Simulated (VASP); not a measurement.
# The cost of calculations on HoGa2

The system is a crystal of composition HoGa2. A run at the r²SCAN level (3 atoms, 10×10×8 k mesh) needed 1.9 h in VASP, with 1 MPI rank on an AMD EPYC (Zen 5).

Cell: 3 atoms, space group P6/mmm, edges of 4.034, 4.034 and 4.367 Å, angles of 90°, 90° and 120°, 20.51 Å³ per atom. Single points with forces and stress, computed with VASP 6.6.1. Hardware for each run: 1 MPI rank on an AMD EPYC (Zen 5).
- PBEsol+U (plane waves to 600 eV with PAW (Ga_d, Ho); 8×8×6 mesh; U = 7 eV on Ho; no spin polarisation; also fields on a grid): 3.6 min; no gap, pressure 3.1 GPa
- r²SCAN (plane waves to 800 eV with PAW (Ga_d, Ho); 10×10×8 mesh; spin-polarised; also populations): 1.9 h; no gap, pressure 5.4 GPa, net moment 3.71 μB

No ratio is drawn from the two times, since the runs differ in settings. The time of r²SCAN includes a first step with PBE, which took 33 min.

Each step of the r²SCAN run was launched with `mpirun -np 1 vasp_std > vasp.out`.

Each time is the wall time of a single run on a shared host, where other jobs can slow it. Some runs may not have reached the lowest state. The results hold for the settings shown, and need not be converged.
